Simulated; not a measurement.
How long does CCSD(T) take for Rb3H2?

Rb3H2 has 5 atoms, and is taken here with a charge of +1 and with spin multiplicity 5, which need not be its ground state. A run at the CCSD(T)/def2-TZVPP level (148 basis functions) needed 69 s, on 4 threads of an Arm Neoverse V2, building on an earlier run. Every run below took under five minutes.

Neighbour distances: Rb–Rb 5.48 to 5.49 Å. No bond of normal length joins Rb3, H and H, which come within 4.27 Å. Single points, computed with an electronic-structure code. Settings: unrestricted; no search from other starts; core potential; started from an earlier run. Hardware for each run: 4 threads of an Arm Neoverse V2.

Method      Basis                       Energy (hartree)  Correlation energy (hartree)  Wall time  Notes
BLYP-D4     def2-TZVP (111 functions)   −73.05599         –                             2.1 s
PBE-D4      def2-TZVP (111 functions)   −73.14526         –                             1.8 s
r²SCAN-D4   def2-TZVP (111 functions)   −73.18279         –                             3.9 s
HF          def2-TZVP (111 functions)   −72.30747         –                             0.55 s
HSE06-D4    def2-TZVP (111 functions)   −73.14394         –                             2.1 s
LC-ωPBE     def2-TZVP (111 functions)   −73.22840         –                             2.3 s
r²SCAN0-D4  def2-TZVP (111 functions)   −73.14204         –                             4.5 s
MP2         def2-TZVP (111 functions)   −72.50313         −0.19565                      0.55 s     no frozen orbitals
RPA@PBE     def2-TZVP (111 functions)   −72.66610         −0.37055                      2.6 s      no frozen orbitals
CCSD(T)     def2-TZVPP (148 functions)  −72.61977         −0.31226                      69 s       no frozen orbitals

No ratio to PBE-D4/def2-TZVP is drawn for the higher levels, because of different settings or a start from an earlier run.

The CCSD(T)/def2-TZVPP run was launched with:
    dft run in.yaml --threads 4 --pin off --events-out ev --progress --plain --max-ram 3916MiB

Each time is the wall time of a single run on a host shared with other jobs, which makes it rough. The program was a development build of December 2026, and later builds may differ in speed. Results belong to these settings; their convergence is not shown here.
